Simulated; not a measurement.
# W2F4: results and run times by method

W2F4 has 6 atoms, and is taken here with a charge of −1 and with spin multiplicity 2. A run at the PBE0-D4/def2-TZVPD level (246 basis functions) finished in 23 s, on 2 threads of an AMD EPYC 7R13 (Zen 3). Every run below took under a minute.

Neighbour distances: W–W 2.19 Å, W–F 1.89 Å. Single points, computed with an electronic-structure code. Settings: def2-TZVPD (246 functions); unrestricted; no search from other starts; core potential. Each one ran with 2 threads of an AMD EPYC 7R13 (Zen 3).

| Method | Energy (hartree) | Wall time | Notes |
| --- | --- | --- | --- |
| PBE-D4 | −533.70461 | 9.0 s | started from an earlier run |
| r²SCAN-D4 | −533.88506 | 24 s | started from an earlier run |
| PBE0-D4 | −533.55728 | 23 s |  |

No ratio to PBE-D4 is drawn for r²SCAN-D4 or PBE0-D4, because of different settings or a start from an earlier run. The highest filled level lies above zero in at least one run, where the extra charge is then held only by the finite basis.

The PBE0-D4 run was launched with `dft run in.yaml --threads 2 --pin off --events-out ev --progress --plain --max-ram 32768MiB --backend cpu`.

Times are wall-clock times, each measured once on a host shared with other jobs, which makes it rough. The times of the program are those of a development build of December 2026. Results belong to these settings; their convergence is not shown here.
